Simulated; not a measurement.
What PBE and full CI cost for NaMg

NaMg has 2 atoms, and is taken here as neutral and with spin multiplicity 2. A run at the full CI/aug-cc-pVTZ level (100 basis functions) needed 12 s, on 1 thread of an Intel Xeon at 2.8 GHz. Every run below took under a minute.

Neighbour distances: Na–Mg 3.75 Å. Single points, run with an electronic-structure code. Each run used 1 thread of an Intel Xeon at 2.8 GHz.

Method    Basis                        Energy (hartree)  Correlation energy (hartree)  Wall time  Notes
PBE       aug-cc-pVTZ (100 functions)  −362.12248        –                             3.8 s      unrestricted
revPBE    aug-cc-pVTZ (100 functions)  −362.27892        –                             3.7 s      unrestricted
r²SCAN    aug-cc-pVTZ (100 functions)  −362.29868        –                             8.0 s      unrestricted
HF        aug-cc-pVTZ (100 functions)  −361.47067        –                             2.4 s      unrestricted
B3LYP     aug-cc-pVTZ (100 functions)  −362.39860        –                             6.0 s      unrestricted
PBE0      aug-cc-pVTZ (100 functions)  −362.15442        –                             3.7 s      unrestricted
ωB97M-V   aug-cc-pVTZ (100 functions)  −362.33185        –                             14 s       unrestricted
B2PLYP    aug-cc-pVTZ (100 functions)  −362.12778        –                             12 s       10 frozen orbitals; unrestricted
RPA@PBE   aug-cc-pVTZ (100 functions)  −361.55033        −0.09074                      4.8 s      10 frozen orbitals; unrestricted
CCSD(T)   aug-cc-pVTZ (100 functions)  −361.50882        −0.03813                      9.0 s      10 frozen orbitals; unrestricted
CCSDT     aug-cc-pVTZ (100 functions)  −361.50917        −0.03848                      46 s       10 frozen orbitals; unrestricted
CCSDT(Q)  cc-pVDZ (36 functions)       −361.49697        −0.03798                      2.3 s      10 frozen orbitals; restricted open-shell
full CI   aug-cc-pVTZ (100 functions)  −361.50913        –                             12 s       10 frozen orbitals; restricted open-shell

No ratio to PBE/aug-cc-pVTZ is drawn for the higher levels, because of different settings or searches for a lower state. CCSDT/aug-cc-pVTZ lies 0.35 millihartree below CCSD(T)/aug-cc-pVTZ. The T1 diagnostic reaches 0.058, so coupled cluster is less dependable here than usual.

The full CI/aug-cc-pVTZ run was launched with:
    dft run in.yaml --threads 1 --pin off --events-out ev --progress --plain --max-ram 2393MiB

Each time is the wall time of a single run on a host shared with other jobs, which makes it rough. The times of the program are those of a development build of December 2026. Unless noted, its times include a search for a lower state from other starts. Results belong to these settings; their convergence is not shown here.
